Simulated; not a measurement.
Timings for CH2FMg: PBE, CCSD(T) and more

CH2FMg has 5 atoms, and is taken here with a charge of −1 and with spin multiplicity 1. A run at the CCSD(T)/def2-TZVPPD level (146 basis functions) took 29 s, on 2 threads of an Arm Neoverse V1. Every run below took under a minute.

Neighbour distances: Mg–C 2.03 Å, C–F 1.42 Å, Mg–H 1.77 Å, C–H 1.10 Å. Single points, run with an electronic-structure code. Settings: def2-TZVPPD (146 functions). Each run used 2 threads of an Arm Neoverse V1.

Method     Energy (hartree)  Correlation energy (hartree)  HOMO–LUMO gap (eV)  Wall time  Notes
PBE-D4     −338.94156        –                             –                   1.9 s
r²SCAN-D4  −339.11185        –                             –                   2.7 s
B3LYP-D4   −339.23910        –                             –                   1.9 s
PBE0-D4    −338.95160        –                             2.30                1.6 s
ωB97M-V    −339.14129        –                             –                   7.0 s
CCSD(T)    −338.71254        −0.70173                      –                   29 s       3 frozen orbitals

With matching settings and hardware, r²SCAN-D4 took about 1.4 times as long as PBE-D4, ωB97M-V about 3.8 times and CCSD(T) about 16 times. The highest filled level lies above zero in at least one run, where the extra charge is then held only by the finite basis.

The CCSD(T) run was launched with:
    dft run in.yaml --threads 2 --pin off --events-out ev --progress --plain --max-ram 4352MiB

Each time is the wall time of a single run on a host shared with other jobs, which makes it rough. The times of the program are those of a development build of December 2026. Unless noted, its times include a search for a lower state from other starts. The results hold for the settings shown, and need not be converged.
